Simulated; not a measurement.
# The cost of calculations on GeSiPH

GeSiPH has 4 atoms, and is taken here as neutral and with spin multiplicity 3, which need not be its ground state. A run at the CCSDT(Q)/cc-pVDZ level (68 basis functions) took 2.9 min, on 1 thread of an Arm Neoverse V2.

Neighbour distances: Ge–P 2.21 Å, Ge–Si 2.56 Å, Si–P 2.17 Å, Si–H 1.51 Å. Single points, computed with an electronic-structure code. Settings: cc-pVDZ (68 functions); unrestricted. Each run used 1 thread of an Arm Neoverse V2.

| Method | Energy (hartree) | Correlation energy (hartree) | Dipole (D) | Wall time | Notes |
| --- | --- | --- | --- | --- | --- |
| PBE | −2707.74668 | – | – | 4.5 s |  |
| r²SCAN | −2708.29853 | – | 0.84 | 12 s | also forces |
| HF | −2705.53239 | – | – | 4.9 s |  |
| B3LYP | −2708.43664 | – | – | 5.5 s |  |
| BHLYP | −2708.32945 | – | – | 5.5 s |  |
| HSE06 | −2707.83770 | – | – | 6.0 s |  |
| B2PLYP | −2707.68088 | – | – | 8.0 s | 24 frozen orbitals |
| MP2 | −2705.79326 | −0.26088 | – | 3.6 s | 24 frozen orbitals |
| RPA@PBE | −2705.96796 | −0.47338 | – | 7.0 s | 24 frozen orbitals |
| CCSD(T) | −2705.84335 | −0.31096 | – | 23 s | 24 frozen orbitals; also forces |
| CCSDT(Q) | −2705.84652 | −0.31413 | – | 2.9 min | 24 frozen orbitals |

No ratio to PBE is drawn for the higher levels, because of different settings or searches for a lower state. CCSDT(Q) lies 3.17 millihartree below CCSD(T).

Another geometry was used too. Neighbour distances: Ge–P 2.23 Å, Ge–Si 2.57 Å, Si–P 2.10 Å, Si–H 1.46 Å. The geometry need not be a minimum. Single points, run with an electronic-structure code. Each one ran with 1 thread of an Arm Neoverse V2.

| Method | Basis | Energy (hartree) | Wall time | Notes |
| --- | --- | --- | --- | --- |
| PBE | cc-pVDZ (68 functions) | −2707.74319 | 4.1 s | unrestricted |
| MRCISD+Q(4,4) | STO-3G (37 functions) | −2674.85156 | 2.3 s | frozen core; restricted open-shell |

No cost ratio is given, since the runs differ in settings.

The CCSDT(Q)/cc-pVDZ run was launched with `dft run in.yaml --threads 1 --pin off --events-out ev --progress --plain --max-ram 2393MiB`.

Each time is the wall time of a single run on a host shared with other jobs, which makes it rough. The times of the program are those of a development build of December 2026. Unless noted, its times include a search for a lower state from other starts. Results belong to these settings; their convergence is not shown here.
